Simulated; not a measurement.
# How long does r²SCAN take for CH4Al2B?

CH4Al2B (SMILES B=[CH][Al][AlH2]) has 8 atoms, and is taken here as neutral and with spin multiplicity 2. A run at the r²SCAN-D4/def2-SVP level (84 basis functions) needed 3.6 s, on 2 threads of an Intel Xeon Platinum 8259CL (Cascade Lake).

Neighbour distances include: Al–Al 2.59 Å, Al–C 2.01 Å, B–C 1.38 Å, Al–H 1.62 to 1.65 Å. Single points, run with an electronic-structure code. Settings: unrestricted. Hardware for each run: 2 threads of an Intel Xeon Platinum 8259CL (Cascade Lake).

| Method | Basis | Energy (hartree) | Wall time | Notes |
| --- | --- | --- | --- | --- |
| r²SCAN-D4 | def2-SVP (84 functions) | −549.77826 | 3.6 s | no search from other starts |
| HF | STO-3G (32 functions) | −541.87408 | 1.4 s |  |

No cost ratio is given, since the runs differ in settings.

The r²SCAN-D4/def2-SVP run was launched with `dft run input.yaml --threads 2 --pin off --max-ram 4350MiB --events-out events.jsonl --progress --plain --runs-dir runs`.

Times are wall-clock times, each measured once on a shared host, where other jobs can slow it. The times of the program are those of a development build of December 2026. Unless noted, its times include a search for a lower state from other starts. The results hold for the settings shown, and need not be converged.
